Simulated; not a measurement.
CH6ClO: results and run times by method

CH6ClO has 9 atoms, and is taken here with a charge of +1 and with spin multiplicity 1. A run at the CCSD(T)/def2-TZVPPD level (230 basis functions) took 47 s, on 4 threads of an Arm Neoverse V1. Every run below took under a minute.

Neighbour distances: C–Cl 1.80 Å, Cl–H 1.66 Å, O–H 0.97 to 1.08 Å, C–H 1.09 Å. Single points, run with an electronic-structure code. Settings: def2-TZVPPD (230 functions). Each run used 4 threads of an Arm Neoverse V1.

Method     Energy (hartree)  Correlation energy (hartree)  HOMO–LUMO gap (eV)  Wall time  Notes
PBE-D4     −576.59068        –                             –                   1.4 s
r²SCAN-D4  −576.82040        –                             –                   2.6 s
B3LYP-D4   −576.94212        –                             –                   1.8 s
PBE0-D4    −576.63536        –                             8.66                1.7 s
ωB97M-V    −576.82861        –                             –                   5.5 s
CCSD(T)    −576.21217        −0.70440                      –                   47 s       7 frozen orbitals

At the same numerical settings on the same kind of machine, r²SCAN-D4 took about 1.8 times as long as PBE-D4, ωB97M-V about 3.8 times and CCSD(T) about 32 times.

The CCSD(T) run was launched with:
    dft run in.yaml --threads 4 --pin off --events-out ev --progress --plain --max-ram 9574MiB

Times are wall-clock times, each measured once on a shared host, where other jobs can slow it. The program was a development build of December 2026, and later builds may differ in speed. Unless noted, its times include a search for a lower state from other starts. The results hold for the settings shown, and need not be converged.
